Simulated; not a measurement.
# CdGeP2: results and run times by method

The system is a crystal of composition CdGeP2. A run at the HSE06 level (4 atoms, 4×4×4 k mesh) finished in 58 s, on 4 threads of an Arm Neoverse N1. Every run below took under five minutes.

Cell: 4 atoms, space group R3m, edges of 6.994 Å, angles of 33.4°, 23.11 Å³ per atom. Single points with forces and stress, computed with an electronic-structure code. Settings: no spin polarisation.
- PBE (plane waves to 420 eV with PAW; 6×6×6 mesh): 3.7 s on 4 threads of an Arm Neoverse N1; no gap, pressure 1.9 GPa, largest force 0.274 eV/Å
- r²SCAN (plane waves to 500 eV with PAW; 6×6×6 mesh): 12 s on 2 threads of an Arm Neoverse V1; no gap, pressure 0.0 GPa, largest force 0.003 eV/Å
- HSE06 (plane waves to 420 eV with PAW; 4×4×4 mesh): 58 s on 4 threads of an Arm Neoverse N1; no gap, pressure 0.4 GPa, largest force 0.297 eV/Å

No ratio to PBE is drawn for r²SCAN or HSE06, since the runs differ in hardware or settings.

The starting cell is the same as above. Relaxation of cell and atoms, computed with an electronic-structure code. Settings: plane waves to 420 eV with PAW; a 4×4×4 k mesh; no spin polarisation. HSE06 took 3.6 min on 2 threads of an Arm Neoverse V2. Result: relaxed volume 23.24 Å³/atom, no gap.

Starting cell: 4 atoms, space group R3m, edges of 7.053 Å, angles of 33.5°, 23.79 Å³ per atom. Relaxations of cell and atoms, computed with an electronic-structure code. Further output: fields on a grid. Settings: a 6×6×6 k mesh; no spin polarisation. Each one ran with 2 threads of an Arm Neoverse V2.
- PBEsol (plane waves to 420 eV with PAW): 20 s; relaxed volume 22.68 Å³/atom, no gap
- r²SCAN (plane waves to 500 eV with PAW): 54 s; relaxed volume 23.11 Å³/atom, no gap

No cost ratio is given, since the runs differ in settings.

The HSE06 (single point) run was launched with `dft run input.yaml --threads 4 --pin off --max-ram 3686MiB --backend cpu --events-out ev --progress --plain --runs-dir out`.

Each time is the wall time of a single run on a host shared with other jobs, which makes it rough. The times of the program are those of a development build of December 2026. The 4×4×4 mesh is coarse, and a denser one would cost more. The results hold for the settings shown, and need not be converged.
